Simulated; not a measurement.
# FeCu: results and run times by method

The system is a crystal of composition FeCu. A relaxation of cell and atoms at the r²SCAN level (4 atoms, 6×6×6 k mesh) took 19 s, on 1 thread of an AMD EPYC 9R45 (Zen 5). Every run below took under a minute.

Starting cell: 4 atoms, space group Fd-3m, edges of 4.111 Å, angles of 60°, 12.28 Å³ per atom. Relaxations of cell and atoms, computed with an electronic-structure code. Further output: populations. Settings: a 6×6×6 k mesh; spin-polarised.

| Method | Basis | Relaxed volume (Å³/atom) | Gap (eV) | Net moment (μB) | Wall time | Hardware |
| --- | --- | --- | --- | --- | --- | --- |
| PBE | PAW, 420 eV | 11.87 | none | 5.09 | 19 s | 1 thread, Arm Neoverse V2 |
| r²SCAN | PAW, 500 eV | 11.69 | none | 5.52 | 19 s | 1 thread, AMD EPYC 9R45 (Zen 5) |

No ratio is drawn from the two times, since the runs differ in hardware and settings.

The r²SCAN run was launched with `dft run input.yaml --threads 1 --pin off --max-ram 3072MiB --backend cpu --events-out ev --progress --plain --runs-dir out`.

Times are wall-clock times, each measured once on a shared host, where other jobs can slow it. The program was a development build of December 2026, and later builds may differ in speed. Some runs may not have reached the lowest state. The results hold for the settings shown, and need not be converged.
